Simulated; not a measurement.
# How long does CCSDT(Q) take for GeSiNH?

GeSiNH has 4 atoms, and is taken here with a charge of +1 and with spin multiplicity 2. A run at the CCSDT(Q)/cc-pVTZ level (121 basis functions) needed 2.0 min, on one NVIDIA H100 GPU and 2 threads of an AMD EPYC 7R13 (Zen 3).

Neighbour distances: Ge–Si 2.37 Å, Ge–N 1.65 Å, Si–H 1.52 Å. Single points, computed with an electronic-structure code. Settings: cc-pVTZ (121 functions).

| Method | Energy (hartree) | Correlation energy (hartree) | Wall time | Hardware | Notes |
| --- | --- | --- | --- | --- | --- |
| PBE | −2420.92339 | – | 30 s | 1 × NVIDIA H100 + 2 threads, AMD EPYC 7R13 (Zen 3) | unrestricted |
| r²SCAN | −2421.37040 | – | 22 s | 1 × NVIDIA H100 + 2 threads, AMD EPYC 7R13 (Zen 3) | unrestricted |
| HF | −2418.97406 | – | 36 s | 1 thread, AMD EPYC 7R13 (Zen 3) | unrestricted |
| B3LYP | −2421.50432 | – | 7.5 s | 1 × NVIDIA H100 + 2 threads, AMD EPYC 7R13 (Zen 3) | unrestricted |
| PBE0 | −2420.98561 | – | 12 s | 1 × NVIDIA H100 + 2 threads, AMD EPYC 7R13 (Zen 3) | unrestricted |
| ωB97M-V | −2421.28570 | – | 11 s | 1 × NVIDIA H100 + 2 threads, AMD EPYC 7R13 (Zen 3) | unrestricted |
| B2PLYP | −2420.86158 | – | 14 s | 1 × NVIDIA H100 + 2 threads, AMD EPYC 7R13 (Zen 3) | 20 frozen orbitals; unrestricted |
| RPA@PBE | −2419.53170 | −0.65543 | 12 s | 1 × NVIDIA H100 + 2 threads, AMD EPYC 7R13 (Zen 3) | 20 frozen orbitals; unrestricted |
| CCSD(T) | −2419.35258 | −0.40737 | 14 s | 1 × NVIDIA H100 + 2 threads, AMD EPYC 7R13 (Zen 3) | 20 frozen orbitals; restricted open-shell |
| CCSDT(Q) | −2419.35756 | −0.41235 | 2.0 min | 1 × NVIDIA H100 + 2 threads, AMD EPYC 7R13 (Zen 3) | 20 frozen orbitals; restricted open-shell |

No ratio to PBE is drawn for the higher levels, because of different settings or searches for a lower state. ⟨S²⟩ of the unrestricted determinant reaches 1.59, against 0.75 for a pure spin state. CCSDT(Q) lies 4.98 millihartree below CCSD(T). The T1 diagnostic reaches 0.050, so coupled cluster is less dependable here than usual.

The CCSDT(Q) run was launched with `dft run in.yaml --threads 2 --pin off --events-out ev --progress --plain --max-ram 24576MiB --backend cuda --devices 0, --max-vram 18GiB`.

Times are wall-clock times, each measured once on a host shared with other jobs, which makes it rough. Other jobs may have used the GPU too. The program was a development build of December 2026, and later builds may differ in speed. Unless noted, its times include a search for a lower state from other starts. The results hold for the settings shown, and need not be converged.
